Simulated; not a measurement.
C3H3LiO at 2 levels of theory: results, times and hardware

C3H3LiO has 8 atoms, and is taken here as neutral and with spin multiplicity 1. A run at the CCSD(T)/def2-TZVP level (156 basis functions) finished in 43 s, on 2 threads of an Intel Xeon at 2.5 GHz (Skylake/Cascade Lake). Every run below took under a minute.

Neighbour distances include: C–O 1.25 Å, C–C 1.25 to 1.47 Å, Li–O 1.84 Å, Li–C 1.90 to 2.29 Å. Single points, run with an electronic-structure code. Each one ran with 2 threads of an Intel Xeon at 2.5 GHz (Skylake/Cascade Lake).

Method   Basis                       Energy (hartree)  Correlation energy (hartree)  HOMO–LUMO gap (eV)  Dipole (D)  Wall time  Notes
PBE0     def2-TZVPD (195 functions)  −198.68056        –                             4.41                4.87        8.7 s      also forces
CCSD(T)  def2-TZVP (156 functions)   −198.50798        −0.80212                      –                   –           43 s       4 frozen orbitals

No ratio is drawn from the two times, since the runs differ in settings.

The CCSD(T)/def2-TZVP run was launched with:
    dft run input.yaml --threads 2 --pin off --max-ram 4350MiB --events-out events.jsonl --progress --plain --runs-dir runs

Times are wall-clock times, each measured once on a shared host, where other jobs can slow it. The times of the program are those of a development build of December 2026. Unless noted, its times include a search for a lower state from other starts. The results hold for the settings shown, and need not be converged.
